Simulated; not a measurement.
# The cost of calculations on Ta

The system is a periodic cell of composition Ta. A relaxation of cell and atoms at the r²SCAN level (30 atoms, 4×4×8 k mesh) took 7.9 min, on 8 threads of an Arm Neoverse V1. Every run below took under ten minutes.

Starting cell: 30 atoms, space group P4_2/mnm, edges of 10.224, 10.224 and 5.303 Å, angles of 90°, 18.48 Å³ per atom. Relaxations of cell and atoms, run with an electronic-structure code. Further output: fields on a grid. Settings: a 4×4×8 k mesh; no spin polarisation.

| Method | Basis | Relaxed volume (Å³/atom) | Gap (eV) | Wall time | Hardware |
| --- | --- | --- | --- | --- | --- |
| PBE | PAW (an earlier set), 420 eV | 18.67 | none | 2.4 min | 8 threads, Intel Xeon 6975P-C (Granite Rapids) |
| PBEsol | PAW (an earlier set), 420 eV | 18.07 | none | 2.4 min | 8 threads, Intel Xeon 6975P-C (Granite Rapids) |
| r²SCAN | PAW (an earlier set), 500 eV | 18.44 | none | 7.9 min | 8 threads, Arm Neoverse V1 |

No ratio to PBE is drawn for r²SCAN, since the runs differ in hardware and settings.

The r²SCAN run was launched with `dft run input.yaml --threads 8 --pin off --max-ram 22528MiB --backend cpu --events-out ev --progress --plain --runs-dir out`.

Times are wall-clock times, each measured once on a shared host, where other jobs can slow it. The program was a development build of December 2026, and later builds may differ in speed. The results hold for the settings shown, and need not be converged.
